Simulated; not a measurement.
# Timings for IrB2: LDA and r²SCAN

The system is a crystal of composition IrB2. A relaxation of cell and atoms at the r²SCAN+SOC level (6 atoms, 4×4×7 k mesh) needed 7.6 min, on 2 threads of an Arm Neoverse V1, building on an earlier run. Every run below took under ten minutes.

Starting cell: 6 atoms, space group Pnnm, edges of 4.241, 4.883 and 2.380 Å, angles of 90°, 8.21 Å³ per atom. Relaxation of cell and atoms, run with an electronic-structure code. Further output: DOS, Bader charges, populations and fields on a grid. Settings: plane waves to 500 eV with fully relativistic PAW; a 4×4×7 k mesh; noncollinear spin; started from an earlier run. r²SCAN+SOC took 7.6 min on 2 threads of an Arm Neoverse V1. Result: relaxed volume 9.89 Å³/atom, no gap.

Another cell: 6 atoms, edges of 2.674, 2.660 and 7.540 Å, angles of 69.3°, 69.2° and 90°, 7.74 Å³ per atom. Single point with forces, stress, bands on a path, DOS, Bader charges, populations and fields on a grid, computed with an electronic-structure code. Settings: plane waves to 420 eV with fully relativistic PAW; an 8×8×4 k mesh; noncollinear spin; started from an earlier run. LDA+SOC took 2.1 min on 2 threads of an Intel Xeon Platinum 8488C (Sapphire Rapids). Result: no gap, pressure 60.0 GPa, largest force 2.346 eV/Å.

The forces show that the atoms are well away from equilibrium.

The r²SCAN+SOC run was launched with `dft run input.yaml --threads 2 --pin off --max-ram 3584MiB --backend cpu --events-out ev --progress --plain --runs-dir out`.

Times are wall-clock times, each measured once on a host shared with other jobs, which makes it rough. The program was a development build of December 2026, and later builds may differ in speed. Some runs may not have reached the lowest state. The results hold for the settings shown, and need not be converged.
